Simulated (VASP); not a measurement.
# What PBE and r²SCAN cost for Ti2Br4

The system is a slab of composition Ti2Br4. A run at the r²SCAN level (6 atoms, 3×5×1 shifted k mesh) needed 34 min in VASP, with 1 MPI rank on an AMD EPYC (Zen 5).

Cell: 6 atoms, edges of 3.420, 3.420 and 51.603 Å, angles of 90°, 90° and 120°. Single point with forces and stress, computed with VASP 6.6.1. Settings: plane waves to 520 eV with PAW (Br, Ti_sv); a 12×12×1 k mesh; no spin polarisation. PBE-D3(BJ) took 8.3 min with 1 MPI rank on an AMD EPYC 9R45 (Zen 5). Result: gap 0.71 eV, largest force 0.012 eV/Å.

Another structure of this composition: 6 atoms, edges of 7.582, 3.755 and 20.274 Å, angles of 90°, 90° and 103.6°. Single point with forces, stress and populations, computed with VASP 6.6.1. Settings: plane waves to 440 eV with PAW (Br, Ti_sv); a 3×5×1 shifted k mesh; spin-polarised. r²SCAN took 34 min with 1 MPI rank on an AMD EPYC (Zen 5). Result: gap 0.77 eV, largest force 1.723 eV/Å.

The forces show that the atoms are well away from equilibrium. The time of r²SCAN includes a first step with PBE, which took 9.0 min.

Each step of the r²SCAN run was launched with `mpirun -np 1 vasp_std > vasp.out`.

Each time is the wall time of a single run on a host shared with other jobs, which makes it rough. Gaps lie between the cell's highest filled and lowest empty level on the k mesh. Results belong to these settings; their convergence is not shown here.
